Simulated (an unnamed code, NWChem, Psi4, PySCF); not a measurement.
# BNH4S at 17 levels of theory: results, times and hardware

BNH4S has 7 atoms, and is taken here as neutral and with spin multiplicity 1. A run at the CCSD(T)/def2-TZVPP level (160 basis functions) took 16 s in the unnamed code, on 2 threads of an Arm Neoverse V2.

Neighbour distances include: B–S 1.81 Å, B–N 1.39 Å, S–H 1.34 Å, N–H 1.00 to 1.01 Å. The geometry need not be a minimum. Single points, run with the unnamed code. Hardware for each run: 2 threads of an Arm Neoverse V2.

| Method | Basis | Energy (hartree) | Correlation energy (hartree) | HOMO–LUMO gap (eV) | Wall time | Notes |
| --- | --- | --- | --- | --- | --- | --- |
| BLYP-D4 | def2-TZVPP (160 functions) | −480.28828 | – | – | 1.4 s |  |
| PBE-D4 | def2-TZVPP (160 functions) | −480.03535 | – | – | 1.2 s |  |
| B97M-V | def2-TZVPP (160 functions) | −480.21664 | – | – | 5.5 s |  |
| r²SCAN-D4 | def2-TZVPP (160 functions) | −480.24057 | – | – | 2.7 s |  |
| HF | STO-3G (23 functions) | −473.67908 | – | – | 0.10 s |  |
| B3LYP-D4 | def2-TZVPP (160 functions) | −480.35078 | – | – | 1.6 s |  |
| PBE0-D4 | def2-TZVPP (160 functions) | −480.07914 | – | 7.72 | 1.8 s |  |
| ωB97M-V | def2-TZVPP (160 functions) | −480.25413 | – | – | 5.5 s |  |
| B2PLYP | def2-TZVPP (160 functions) | −480.11861 | – | – | 2.5 s | 7 frozen orbitals |
| MP2 | def2-QZVPP (304 functions) | −479.66250 | −0.53411 | – | 8.5 s | 7 frozen orbitals |
| RPA@PBE | def2-TZVPP (160 functions) | −479.91979 | −0.83956 | – | 2.8 s | 7 frozen orbitals |
| CCSD(T) | def2-TZVPP (160 functions) | −479.66631 | −0.55318 | – | 16 s | 7 frozen orbitals |

On like hardware and at like settings, B2PLYP/def2-TZVPP took about 2.0 times as long as PBE-D4/def2-TZVPP, RPA@PBE/def2-TZVPP about 2.2 times and CCSD(T)/def2-TZVPP about 12 times. No ratio to PBE-D4/def2-TZVPP is drawn for MP2/def2-QZVPP, since the runs differ in settings.

Another geometry was used too. Neighbour distances include: B–S 1.82 Å, B–N 1.39 Å, S–H 1.34 Å, N–H 1.00 to 1.01 Å. Single points, computed with Psi4 1.11. Settings: def2-SVPD (99 functions).

| Method | Energy (hartree) | Correlation energy (hartree) | HOMO–LUMO gap (eV) | Dipole (D) | Hardware | Notes |
| --- | --- | --- | --- | --- | --- | --- |
| PBE | −479.81312 | – | 5.45 | 1.71 | 1 thread, Intel Xeon Platinum 8488C (Sapphire Rapids) |  |
| r²SCAN | −480.02089 | – | 6.10 | 1.71 | 1 thread, AMD EPYC 7R43 (Zen 3) | also forces |
| B3LYP | −480.12395 | – | 6.85 | 1.69 | 1 thread, AMD EPYC 7R43 (Zen 3) | also forces |
| CCSD(T) | −479.35903 | −0.46492 | – | – | 1 thread, Intel Xeon Platinum 8488C (Sapphire Rapids) | 7 frozen orbitals |

No ratio to PBE is drawn for r²SCAN, B3LYP or CCSD(T), since the runs differ in hardware or settings.

The geometry is the same as just above. Single points, run with PySCF 2.14.0. Each run used 1 thread of an Intel Xeon at 2.7 GHz.

| Method | Basis | Energy (hartree) | Correlation energy (hartree) | HOMO–LUMO gap (eV) | Dipole (D) | Notes |
| --- | --- | --- | --- | --- | --- | --- |
| PBE | 6-31+G* (66 functions) | −479.95797 | – | 5.27 | 1.74 | also forces |
| HF | def2-SVP (66 functions) | −478.88224 | – | 14.34 | 1.80 | also forces |
| PBE0 | def2-SVP (66 functions) | −479.84512 | – | 7.85 | 1.77 | also forces |
| CCSD(T) | cc-pVDZ (66 functions) | −479.51588 | −0.44185 | – | – | 7 frozen orbitals |

No ratio to PBE/6-31+G* is drawn for PBE0/def2-SVP or CCSD(T)/cc-pVDZ, since the runs differ in settings.

The geometry is the same as just above. Single points, computed with NWChem 7.3.0.

| Method | Basis | Energy (hartree) | Correlation energy (hartree) | Dipole (D) | Hardware | Notes |
| --- | --- | --- | --- | --- | --- | --- |
| B97-D | cc-pVDZ (66 functions) | −480.23303 | – | 1.78 | 1 thread, Intel Xeon Platinum 8559C (Emerald Rapids) |  |
| r²SCAN | def2-SVPD (99 functions) | −480.02088 | – | 1.71 | 1 thread, Intel Xeon 6975P-C (Granite Rapids) |  |
| B3LYP | pcseg-1 (66 functions) | −480.26480 | – | – | 1 thread, Intel Xeon Platinum 8259CL (Cascade Lake) |  |
| MP2 | pcseg-1 (66 functions) | −479.40070 | −0.38550 | – | 1 thread, Intel Xeon Platinum 8488C (Sapphire Rapids) | 7 frozen orbitals |

No ratio to B97-D/cc-pVDZ is drawn for r²SCAN/def2-SVPD, B3LYP/pcseg-1 or MP2/pcseg-1, since the runs differ in hardware and settings.

The CCSD(T)/def2-TZVPP run was launched with `dft run in.yaml --threads 2 --pin off --events-out ev --progress --plain --max-ram 4352MiB`.

Times are wall-clock times, each measured once on a host shared with other jobs, which makes it rough. The times of the unnamed code are those of a development build of December 2026. Unless noted, its times include a search for a lower state from other starts. Results belong to these settings; their convergence is not shown here.
